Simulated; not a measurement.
# The cost of calculations on C2H2F2OZr

C2H2F2OZr has 8 atoms, and is taken here as neutral and with spin multiplicity 3, which need not be its ground state. A run at the PBE0/def2-TZVPD level (252 basis functions) finished in 54 s, on 2 threads of an Intel Xeon 6975P-C (Granite Rapids).

Neighbour distances include: Zr–F 1.90 Å, Zr–O 1.89 Å, Zr–C 2.19 Å, C–C 1.23 Å. Single point, computed with an electronic-structure code. Settings: def2-TZVPD (252 functions); unrestricted; core potential. PBE0 took 54 s on 2 threads of an Intel Xeon 6975P-C (Granite Rapids). Result: energy −399.18078 hartree.

Another geometry was used too. Neighbour distances include: Zr–F 1.87 Å, Zr–O 1.86 Å, Zr–C 2.19 Å, C–C 1.21 Å. Single point, computed with an electronic-structure code. Settings: def2-SVP (111 functions); unrestricted; no search from other starts; core potential. r²SCAN-D4 took 5.7 s on 2 threads of an Intel Xeon 6975P-C (Granite Rapids). Result: energy −398.97633 hartree.

The PBE0/def2-TZVPD run was launched with `dft run input.yaml --threads 2 --pin off --max-ram 4350MiB --events-out events.jsonl --progress --plain --runs-dir runs`.

Times are wall-clock times, each measured once on a shared host, where other jobs can slow it. The times of the program are those of a development build of December 2026. Unless noted, its times include a search for a lower state from other starts. The results hold for the settings shown, and need not be converged.
